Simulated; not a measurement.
# B2SiH5OCl at 3 levels of theory: results, times and hardware

B2SiH5OCl (SMILES BOB[SiH2]Cl) has 10 atoms, and is taken here as neutral and with spin multiplicity 1. A run at the CCSD(T)/def2-SVP level (103 basis functions) took 5.7 s, on 2 threads of an Intel Xeon 6975P-C (Granite Rapids). Every run below took under ten seconds.

Neighbour distances include: Si–Cl 2.10 Å, B–Si 2.04 Å, B–O 1.33 to 1.36 Å, Si–H 1.49 Å. Single points, run with an electronic-structure code. Each one ran with 2 threads of an Intel Xeon 6975P-C (Granite Rapids).

| Method | Basis | Energy (hartree) | Correlation energy (hartree) | Wall time | Notes |
| --- | --- | --- | --- | --- | --- |
| MP2 | def2-TZVPP (247 functions) | −876.49855 | −0.74027 | 5.4 s | 13 frozen orbitals |
| CCSD(T) | def2-SVP (103 functions) | −876.00130 | −0.64988 | 5.7 s | 13 frozen orbitals |

No ratio is drawn from the two times, since the runs differ in settings.

Another geometry was used too. Neighbour distances include: Si–Cl 2.04 Å, B–Si 1.98 Å, B–O 1.29 to 1.30 Å, Si–H 1.47 Å. Single point, run with an electronic-structure code. Settings: def2-SVP (103 functions); no search from other starts. r²SCAN-D4 took 1.4 s on 2 threads of an Intel Xeon 6975P-C (Granite Rapids). Result: energy −877.24693 hartree, HOMO–LUMO gap 4.61 eV.

The CCSD(T)/def2-SVP run was launched with `dft run input.yaml --threads 2 --pin off --max-ram 4350MiB --events-out events.jsonl --progress --plain --runs-dir runs`.

Each time is the wall time of a single run on a shared host, where other jobs can slow it. The program was a development build of December 2026, and later builds may differ in speed. Unless noted, its times include a search for a lower state from other starts. The results hold for the settings shown, and need not be converged.
